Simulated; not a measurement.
# How long does CCSD(T) take for Sn4H2?

Sn4H2 has 6 atoms, and is taken here as neutral and with spin multiplicity 5, which need not be its ground state. A run at the CCSD(T)/def2-SVP level (114 basis functions) took 1.9 min, on 4 threads of an Arm Neoverse V1, building on an earlier run. Every run below took under five minutes.

Neighbour distances: Sn–Sn 2.88 to 2.92 Å, Sn–H 1.75 to 1.90 Å. Single points, computed with an electronic-structure code. Settings: unrestricted; no search from other starts; core potential; started from an earlier run. Each one ran with 4 threads of an Arm Neoverse V1.

| Method | Basis | Energy (hartree) | Correlation energy (hartree) | Wall time | Notes |
| --- | --- | --- | --- | --- | --- |
| LDA | def2-TZVP (212 functions) | −857.07799 | – | 3.0 s |  |
| PBE-D4 | def2-TZVP (212 functions) | −858.42986 | – | 6.0 s |  |
| r²SCAN-D4 | def2-TZVP (212 functions) | −858.74688 | – | 15 s |  |
| PBE0-D4 | def2-TZVP (212 functions) | −858.45317 | – | 14 s |  |
| PBE-QIDH | def2-TZVP (212 functions) | −857.63706 | – | 23 s | 16 frozen orbitals |
| MP2 | def2-TZVP (212 functions) | −855.80180 | −1.22122 | 15 s | 16 frozen orbitals |
| CCSD(T) | def2-SVP (114 functions) | −854.98823 | −0.43264 | 1.9 min | 16 frozen orbitals |

No ratio to PBE-D4/def2-TZVP is drawn for the higher levels, because of different settings or a start from an earlier run.

The CCSD(T)/def2-SVP run was launched with `dft run in.yaml --threads 4 --pin off --events-out ev --progress --plain --max-ram 4787MiB`.

Times are wall-clock times, each measured once on a shared host, where other jobs can slow it. The times of the program are those of a development build of December 2026. Results belong to these settings; their convergence is not shown here.
